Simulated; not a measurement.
# C4H5BrF2O: results and run times by method

C4H5BrF2O (SMILES CC1(Br)C(F)OC1F) has 13 atoms, and is taken here as neutral and with spin multiplicity 1. A run at the r²SCAN-D4/def2-SVP level (155 basis functions) took 2.4 s, on 4 threads of an Arm Neoverse V1.

Neighbour distances include: C–Br 1.94 Å, C–F 1.35 Å, C–O 1.40 to 1.41 Å, C–C 1.51 to 1.54 Å. Single points, computed with an electronic-structure code. Hardware for each run: 4 threads of an Arm Neoverse V1.

| Method | Basis | Energy (hartree) | Wall time | Notes |
| --- | --- | --- | --- | --- |
| r²SCAN-D4 | def2-SVP (155 functions) | −3003.62180 | 2.4 s | no search from other starts |
| HF | STO-3G (58 functions) | −2967.12063 | 0.28 s |  |

No ratio is drawn from the two times, since the runs differ in settings.

The r²SCAN-D4/def2-SVP run was launched with `dft run input.yaml --threads 4 --pin off --max-ram 7830MiB --events-out events.jsonl --progress --plain --runs-dir runs`.

Times are wall-clock times, each measured once on a shared host, where other jobs can slow it. The times of the program are those of a development build of December 2026. Unless noted, its times include a search for a lower state from other starts. Results belong to these settings; their convergence is not shown here.
